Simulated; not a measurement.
# LiAlHF at 6 levels of theory: results, times and hardware

LiAlHF (SMILES [Li][AlH][F]) has 4 atoms, and is taken here as neutral and with spin multiplicity 1. A run at the CCSD(T)/def2-TZVPP level (106 basis functions) finished in 3.3 s, on 2 threads of an Arm Neoverse V1.

Neighbour distances: Al–F 1.68 Å, Li–Al 2.63 Å, Al–H 1.62 Å. Single points, run with an electronic-structure code. Settings: def2-TZVPP (106 functions). Hardware for each run: 2 threads of an Arm Neoverse V1.
- PBE-D4: 1.4 s; energy −350.23977 hartree
- r²SCAN-D4: 1.7 s; energy −350.41980 hartree
- B3LYP-D4: 0.85 s; energy −350.53276 hartree
- PBE0-D4: 0.90 s; energy −350.26584 hartree, HOMO–LUMO gap 3.70 eV
- ωB97M-V: 3.3 s; energy −350.44493 hartree
- CCSD(T) (6 frozen orbitals): 3.3 s; energy −349.89502 hartree, correlation energy −0.39847 hartree

At the same numerical settings on the same kind of machine, r²SCAN-D4 took about 1.3 times as long as PBE-D4, ωB97M-V about 2.5 times and CCSD(T) about 2.4 times. No ratio to PBE-D4 is drawn for B3LYP-D4 or PBE0-D4, because of a very short run.

The CCSD(T) run was launched with `dft run in.yaml --threads 2 --pin off --events-out ev --progress --plain --max-ram 4352MiB`.

Each time is the wall time of a single run on a shared host, where other jobs can slow it. The program was a development build of December 2026, and later builds may differ in speed. Unless noted, its times include a search for a lower state from other starts. Results belong to these settings; their convergence is not shown here.
